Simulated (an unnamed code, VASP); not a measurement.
# How long does r²SCAN take for Ta10C5N5?

The system is an interface cell of composition Ta10C5N5. A relaxation of the atoms and part of the cell at the r²SCAN level (20 atoms, 11×11×2 k mesh) took 8.1 min in the unnamed code, on 4 threads of an Intel Xeon Platinum 8259CL (Cascade Lake).

Cell: 20 atoms, edges of 3.139, 3.139 and 31.246 Å, angles of 59.9°, 59.9° and 90°. Single point with forces and stress, run with VASP 6.6.1. Settings: plane waves to 520 eV with PAW (C, N, Ta_pv); an 11×11×2 k mesh; no spin polarisation; PBEsol-D4. Result: no gap, largest force 0.017 eV/Å.

Another structure of this composition, at the start: 20 atoms, edges of 3.109, 3.109 and 31.260 Å, angles of 60.2°, 60.2° and 90°. Relaxation of the atoms and part of the cell, run with the unnamed code. Further output: populations and fields on a grid. Settings: plane waves to 500 eV with PAW; an 11×11×2 k mesh; no spin polarisation. r²SCAN took 8.1 min on 4 threads of an Intel Xeon Platinum 8259CL (Cascade Lake). Result: no gap.

The r²SCAN run was launched with `dft run input.yaml --threads 4 --pin off --max-ram 10240MiB --backend cpu --events-out ev --progress --plain --runs-dir out`.

Times are wall-clock times, each measured once on a host shared with other jobs, which makes it rough. The times of the unnamed code are those of a development build of December 2026. The results hold for the settings shown, and need not be converged.
